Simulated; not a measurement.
LiF2 at 10 levels of theory: results, times and hardware

LiF2 has 3 atoms, and is taken here with a charge of −1 and with spin multiplicity 1. A run at the CCSD(T)/def2-TZVPPD level (102 basis functions) finished in 1.6 s, on 4 threads of an Arm Neoverse V2, building on an earlier run. Every run below took under ten seconds.

Neighbour distances: Li–F 1.69 Å. Single points, run with an electronic-structure code. Settings: no search from other starts. Each one ran with 4 threads of an Arm Neoverse V2.

Method      Basis                        Energy (hartree)  Correlation energy (hartree)  HOMO–LUMO gap (eV)  Wall time  Notes
BLYP-D4     def2-TZVPD (97 functions)    −207.47108        –                             4.66                0.40 s     started from an earlier run
revPBE-D4   def2-TZVPD (97 functions)    −207.40695        –                             4.57                0.35 s     started from an earlier run
r²SCAN-D4   def2-TZVPD (97 functions)    −207.38063        –                             5.40                0.60 s     started from an earlier run
HF          def2-TZVPD (97 functions)    −206.55624        –                             12.35               0.15 s     started from an earlier run
B3LYP-D4    6-31G (27 functions)         −207.33278        –                             6.09                0.15 s
r²SCAN0-D4  def2-TZVPD (97 functions)    −207.34966        –                             7.29                0.65 s     started from an earlier run
r²SCANh-D4  def2-TZVPD (97 functions)    −207.36797        –                             6.15                0.60 s     started from an earlier run
MP2         def2-TZVPD (97 functions)    −207.14860        −0.59235                      –                   0.20 s     2 frozen orbitals; started from an earlier run
RPA@PBE     def2-TZVPD (97 functions)    −207.41322        −0.88679                      –                   0.55 s     2 frozen orbitals; started from an earlier run
CCSD(T)     def2-TZVPPD (102 functions)  −207.16399        −0.60768                      –                   1.6 s      2 frozen orbitals; started from an earlier run

No ratio to BLYP-D4/def2-TZVPD is drawn for the higher levels, because of different settings or a start from an earlier run.

The CCSD(T)/def2-TZVPPD run was launched with:
    dft run in.yaml --threads 4 --pin off --events-out ev --progress --plain --max-ram 3916MiB

Each time is the wall time of a single run on a shared host, where other jobs can slow it. The program was a development build of December 2026, and later builds may differ in speed. Results belong to these settings; their convergence is not shown here.
